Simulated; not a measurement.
CH4N2O at 11 levels of theory: results, times and hardware

CH4N2O (SMILES CO.N#N) has 8 atoms, and is taken here as neutral and with spin multiplicity 1. A run at the CCSD(T)/def2-TZVPPD level (219 basis functions) needed 42 s, on 4 threads of an Arm Neoverse V2. Every run below took under a minute.

Neighbour distances: C–O 1.41 Å, N–N 1.09 Å, O–H 0.96 Å, C–H 1.09 to 1.10 Å. No bond of normal length joins CH4O and N2, which come within 2.36 Å. Single points, run with an electronic-structure code. Hardware for each run: 4 threads of an Arm Neoverse V2.

Method     Basis                        Energy (hartree)  Correlation energy (hartree)  Wall time  Notes
PBE-D4     def2-TZVPPD (219 functions)  −225.09060        –                             0.90 s
revPBE-D4  def2-TZVPPD (219 functions)  −225.29604        –                             0.90 s
B97M-V     def2-TZVPPD (219 functions)  −225.30395        –                             3.8 s
r²SCAN-D4  def2-TZVPPD (219 functions)  −225.22202        –                             1.9 s
HF         STO-3G (24 functions)        −221.04148        –                             0.05 s
B3LYP-D4   def2-TZVPPD (219 functions)  −225.35905        –                             1.4 s
HSE06-D4   def2-TZVPPD (219 functions)  −225.08062        –                             1.3 s
ωB97M-V    def2-TZVPPD (219 functions)  −225.27417        –                             3.7 s
B2PLYP     def2-TZVPPD (219 functions)  −225.19037        –                             2.4 s      4 frozen orbitals
MP2        def2-QZVPPD (387 functions)  −224.95247        −0.85708                      8.5 s      4 frozen orbitals
CCSD(T)    def2-TZVPPD (219 functions)  −224.93994        −0.85388                      42 s       4 frozen orbitals

With matching settings and hardware, ωB97M-V/def2-TZVPPD took about as long as B97M-V/def2-TZVPPD, B2PLYP/def2-TZVPPD about 0.63 times as long and CCSD(T)/def2-TZVPPD about 11 times as long. A ratio under one can come from fewer iterations or a quieter host. No ratio to B97M-V/def2-TZVPPD is drawn for MP2/def2-QZVPPD, since the runs differ in settings.

The CCSD(T)/def2-TZVPPD run was launched with:
    dft run in.yaml --threads 4 --pin off --events-out ev --progress --plain --max-ram 9574MiB

Each time is the wall time of a single run on a shared host, where other jobs can slow it. The program was a development build of December 2026, and later builds may differ in speed. Unless noted, its times include a search for a lower state from other starts. Results belong to these settings; their convergence is not shown here.
